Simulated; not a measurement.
# What PBE and r²SCAN cost for BiSb4

The system is a crystal of composition BiSb4. A run at the r²SCAN level (5 atoms, 8×8×8 k mesh) finished in 53 s, on 1 thread of an Arm Neoverse V2. Every run below took under five minutes.

Starting cell: 5 atoms, space group I4/m, edges of 5.810 Å, angles of 99.5°, 99.5° and 132.2°, 26.58 Å³ per atom. Relaxation of cell and atoms, computed with an electronic-structure code. Settings: plane waves to 420 eV with PAW; a 4×4×4 k mesh; no spin polarisation. PBE took 78 s on 1 thread of an Arm Neoverse V2. Result: relaxed volume 31.13 Å³/atom, no gap.

Another cell: 5 atoms, space group I4/m, edges of 6.544 Å, angles of 95.3°, 95.3° and 144.8°, 30.82 Å³ per atom. Single point with forces and stress, run with an electronic-structure code. Settings: plane waves to 500 eV with PAW; an 8×8×8 k mesh; no spin polarisation. r²SCAN took 53 s on 1 thread of an Arm Neoverse V2. Result: no gap, pressure −0.7 GPa, largest force 0.346 eV/Å.

The r²SCAN run was launched with `dft run input.yaml --threads 1 --pin off --max-ram 2560MiB --backend cpu --events-out ev --progress --plain --runs-dir out`.

Times are wall-clock times, each measured once on a host shared with other jobs, which makes it rough. The program was a development build of December 2026, and later builds may differ in speed. The results hold for the settings shown, and need not be converged.
